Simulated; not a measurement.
# Timings for AlH2SeCl: PBE, CCSD(T) and more

AlH2SeCl (SMILES [Al][Cl].[SeH2]) has 5 atoms, and is taken here as neutral and with spin multiplicity 1. A run at the CCSD(T)/aug-cc-pVDZ level (108 basis functions) took 17 s, on 1 thread of an Intel Xeon at 2.7 GHz.

Neighbour distances: Al–Cl 2.13 Å, Se–H 1.44 Å. No bond of normal length joins H2Se and AlCl, which come within 2.85 Å. Single points, computed with an electronic-structure code. Hardware for each run: 1 thread of an Intel Xeon at 2.7 GHz.

| Method | Basis | Energy (hartree) | Correlation energy (hartree) | Wall time | Notes |
| --- | --- | --- | --- | --- | --- |
| PBE-D4 | def2-SVP (78 functions) | −3104.22300 | – | 1.7 s |  |
| SVWN5 | def2-SVP (78 functions) | −3098.94302 | – | 0.74 s |  |
| B97M-V | def2-SVP (78 functions) | −3104.30290 | – | 7.8 s |  |
| HF | def2-SVP (78 functions) | −3101.96166 | – | 1.2 s |  |
| B3LYP | def2-SVP (78 functions) | −3104.98578 | – | 2.6 s |  |
| r²SCANh | def2-SVP (78 functions) | −3104.83969 | – | 3.9 s |  |
| ωB97X-V | def2-SVP (78 functions) | −3104.57836 | – | 8.1 s |  |
| B2PLYP | def2-SVP (78 functions) | −3104.25194 | – | 3.6 s | 19 frozen orbitals |
| MP2 | def2-SVP (78 functions) | −3102.38653 | −0.42487 | 1.8 s | 19 frozen orbitals |
| RPA@PBE | def2-SVP (78 functions) | −3102.62235 | −0.68807 | 3.6 s | 19 frozen orbitals |
| CCSD(T) | def2-SVP (78 functions) | −3102.43181 | −0.47015 | 5.4 s | 19 frozen orbitals |
| CCSD(T) | aug-cc-pVDZ (108 functions) | −3102.86753 | −0.40514 | 17 s | 19 frozen orbitals |

On like hardware and at like settings, B2PLYP/def2-SVP took about 2.1 times as long as PBE-D4/def2-SVP, MP2/def2-SVP about as long and RPA@PBE/def2-SVP about 2.1 times. No ratio to PBE-D4/def2-SVP is drawn for CCSD(T)/def2-SVP or CCSD(T)/aug-cc-pVDZ, since the runs differ in settings. MP2/def2-SVP gives 90 % of the correlation energy of CCSD(T)/def2-SVP.

The CCSD(T)/aug-cc-pVDZ run was launched with `dft run molecule.yaml --threads 1 --pin off --max-ram 2610MiB --events-out events.jsonl --progress --plain --runs-dir runs`.

Each time is the wall time of a single run on a host shared with other jobs, which makes it rough. The times of the program are those of a development build of December 2026. Unless noted, its times include a search for a lower state from other starts. Results belong to these settings; their convergence is not shown here.
